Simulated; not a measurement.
# The cost of calculations on Sn4H8O4

Sn4H8O4 has 16 atoms, and is taken here with a charge of +1 and with spin multiplicity 2. A run at the PBE0-D4/def2-TZVP level (372 basis functions) took 2.3 min, on 4 threads of an Arm Neoverse V1.

Neighbour distances: Sn–O 1.99 Å, Sn–H 1.71 Å. Single points, computed with an electronic-structure code. Settings: def2-TZVP (372 functions); unrestricted; no search from other starts; core potential. Each one ran with 4 threads of an Arm Neoverse V1.

| Method | Energy (hartree) | Wall time | Notes |
| --- | --- | --- | --- |
| PBE-D4 | −1162.49707 | 34 s | started from an earlier run |
| B97M-V | −1162.74161 | 4.4 min | started from an earlier run |
| PBE0-D4 | −1162.49596 | 2.3 min |  |

No ratio to PBE-D4 is drawn for B97M-V or PBE0-D4, because of different settings or a start from an earlier run.

The PBE0-D4 run was launched with `dft run in.yaml --threads 4 --pin off --events-out ev --progress --plain --max-ram 6963MiB`.

Each time is the wall time of a single run on a shared host, where other jobs can slow it. The times of the program are those of a development build of December 2026. Results belong to these settings; their convergence is not shown here.
